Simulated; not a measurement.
# NaLiCl: results and run times by method

NaLiCl has 3 atoms, and is taken here as neutral and with spin multiplicity 2. A run at the MP2/def2-TZVPD level took 5.8 s, on 1 thread of an Arm Neoverse V1.

Neighbour distances: Na–Cl 2.61 Å, Li–Cl 1.90 Å. Single point with forces, computed with an electronic-structure code. Settings: def2-TZVPD; unrestricted. PBE0-D4 took 17 s on 1 thread of an Arm Neoverse N1. Result: energy −629.82170 hartree, dipole 3.59 D.

Another geometry was used too. Neighbour distances: Na–Cl 2.48 Å, Li–Cl 2.49 Å. Single point with forces, run with an electronic-structure code. Settings: def2-TZVPD; unrestricted. MP2 took 5.8 s on 1 thread of an Arm Neoverse V1. Result: energy −629.28708 hartree, correlation energy −0.39527 hartree.

The MP2 run was launched with `dft run input.yaml --threads 1 --pin off --max-ram 2560MiB --backend cpu --events-out ev --progress --plain --runs-dir out`.

Times are wall-clock times, each measured once on a host shared with other jobs, which makes it rough. The program was a development build of December 2026, and later builds may differ in speed. Unless noted, its times include a search for a lower state from other starts. The results hold for the settings shown, and need not be converged.
